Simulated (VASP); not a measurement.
How long does r²SCAN take for SiO2?

The system is a periodic cell of composition SiO2. A run at the r²SCAN level (48 atoms, 3×3×3 k mesh) needed 76 min in VASP, with 4 MPI ranks on an AMD EPYC 9R45 (Zen 5).

Cell: 48 atoms, space group P1, edges of 10.127 Å, angles of 121.4°, 121.4° and 87.6°, 14.96 Å³ per atom. Single points with forces and stress, run with VASP 6.6.1. Settings: a 3×3×3 k mesh; no spin polarisation.

Method  Basis                Gap (eV)  Pressure (GPa)  Largest force (eV/Å)  Wall time  Hardware                                          Notes
PBE     PAW (O, Si), 600 eV  5.50      5.4             8.485                 17 min     4 MPI ranks, Intel Xeon 6975P-C (Granite Rapids)
r²SCAN  PAW (O, Si), 660 eV  6.11      1.0             8.469                 76 min     4 MPI ranks, AMD EPYC 9R45 (Zen 5)                also fields on a grid

No ratio is drawn from the two times, since the runs differ in hardware and settings. The forces show that the atoms are well away from equilibrium. The time of r²SCAN includes a first step with PBE, which took 23 min.

Each step of the r²SCAN run was launched with:
    mpirun -np 4 vasp_std > vasp.out

Times are wall-clock times, each measured once on a shared host, where other jobs can slow it. Gaps are read on the k mesh, which can miss the band edges. The results hold for the settings shown, and need not be converged.
